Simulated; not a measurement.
How long does r²SCAN take for AlSiH2O2Cl?

AlSiH2O2Cl has 7 atoms, and is taken here as neutral and with spin multiplicity 3, which need not be its ground state. A run at the r²SCAN-D4/def2-SVP level (92 basis functions) needed 22 s, on 1 thread of an AMD EPYC (Zen 3). Every run below took under a minute.

Neighbour distances include: Al–Cl 2.06 Å, Al–Si 2.37 Å, Si–O 1.67 Å, Al–O 1.73 Å. Single point with forces, run with an electronic-structure code. Settings: 6-31G* (86 functions); unrestricted. LDA took 12 s on 2 threads of an Arm Neoverse V1. Result: energy −1138.96300 hartree, dipole 3.37 D.

Another geometry was used too. Neighbour distances include: Al–Cl 2.00 Å, Al–Si 2.43 Å, Si–O 1.69 Å, Al–O 1.74 Å. Single point, computed with an electronic-structure code. Settings: def2-SVP (92 functions); unrestricted; no search from other starts. r²SCAN-D4 took 22 s on 1 thread of an AMD EPYC (Zen 3). Result: energy −1143.19650 hartree.

The r²SCAN-D4/def2-SVP run was launched with:
    dft run input.yaml --threads 1 --pin off --max-ram 2610MiB --events-out events.jsonl --progress --plain --runs-dir runs

Each time is the wall time of a single run on a shared host, where other jobs can slow it. The program was a development build of December 2026, and later builds may differ in speed. Unless noted, its times include a search for a lower state from other starts. The results hold for the settings shown, and need not be converged.
